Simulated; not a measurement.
# C7H6ClN at 3 levels of theory: results, times and hardware

C7H6ClN (SMILES C=Cc1ccc(Cl)cn1) has 15 atoms, and is taken here as neutral and with spin multiplicity 1. A run at the CCSD(T)/def2-SVP level (160 basis functions) needed 51 s, on 4 threads of an Arm Neoverse V2. Every run below took under a minute.

Neighbour distances: C–Cl 1.73 Å, C–N 1.32 to 1.34 Å, C–C 1.34 to 1.47 Å, C–H 1.09 to 1.10 Å. Single points, run with an electronic-structure code. Hardware for each run: 4 threads of an Arm Neoverse V2.

| Method | Basis | Energy (hartree) | Correlation energy (hartree) | Wall time | Notes |
| --- | --- | --- | --- | --- | --- |
| MP2 | def2-TZVPP (374 functions) | −784.10552 | −1.48288 | 13 s | 13 frozen orbitals |
| CCSD(T) | def2-SVP (160 functions) | −783.41491 | −1.30711 | 51 s | 13 frozen orbitals |

No ratio is drawn from the two times, since the runs differ in settings.

Another geometry was used too. Neighbour distances: C–Cl 1.73 Å, C–N 1.31 to 1.33 Å, C–C 1.33 to 1.46 Å, C–H 1.08 Å. Single point, computed with an electronic-structure code. Settings: def2-SVP (160 functions); no search from other starts. r²SCAN-D4 took 2.1 s on 4 threads of an Arm Neoverse V2. Result: energy −784.68489 hartree.

The CCSD(T)/def2-SVP run was launched with `dft run input.yaml --threads 4 --pin off --max-ram 7830MiB --events-out events.jsonl --progress --plain --runs-dir runs`.

Each time is the wall time of a single run on a host shared with other jobs, which makes it rough. The times of the program are those of a development build of December 2026. Unless noted, its times include a search for a lower state from other starts. Results belong to these settings; their convergence is not shown here.
